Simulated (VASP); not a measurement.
# What PBE and r²SCAN cost for KH3O2

The system is a periodic cell of composition KH3O2. A run at the r²SCAN level (24 atoms, 4×4×3 k mesh) needed 19 min in VASP, with 1 MPI rank on an Intel Xeon Platinum 8488C (Sapphire Rapids).

Cell: 24 atoms, space group P2_1/c, edges of 5.781, 5.692 and 7.875 Å, angles of 90°, 109.8° and 90°, 10.16 Å³ per atom. Single points with forces, stress and field gradients, run with VASP 6.6.1. Settings: plane waves to 520 eV with PAW (H, K_sv, O); a 4×4×3 k mesh; no spin polarisation. Hardware for each run: 1 MPI rank on an Intel Xeon Platinum 8488C (Sapphire Rapids).
- LDA: 6.2 min; gap 4.37 eV, pressure −1.1 GPa, largest force 0.943 eV/Å
- PBE: 9.0 min; gap 4.66 eV, pressure 2.9 GPa, largest force 0.457 eV/Å
- r²SCAN: 19 min; gap 5.22 eV, pressure 0.0 GPa, largest force 0.027 eV/Å

With matching settings and hardware, r²SCAN took about 3.1 times as long as LDA. From PBE to r²SCAN the gap goes from 4.66 to 5.22 eV. The time of r²SCAN includes a first step with PBE, which took 5.1 min.

Each step of the r²SCAN run was launched with `mpirun -np 1 vasp_std > vasp.out`.

Times are wall-clock times, each measured once on a shared host, where other jobs can slow it. Gaps are read on the k mesh, which can miss the band edges. The results hold for the settings shown, and need not be converged.
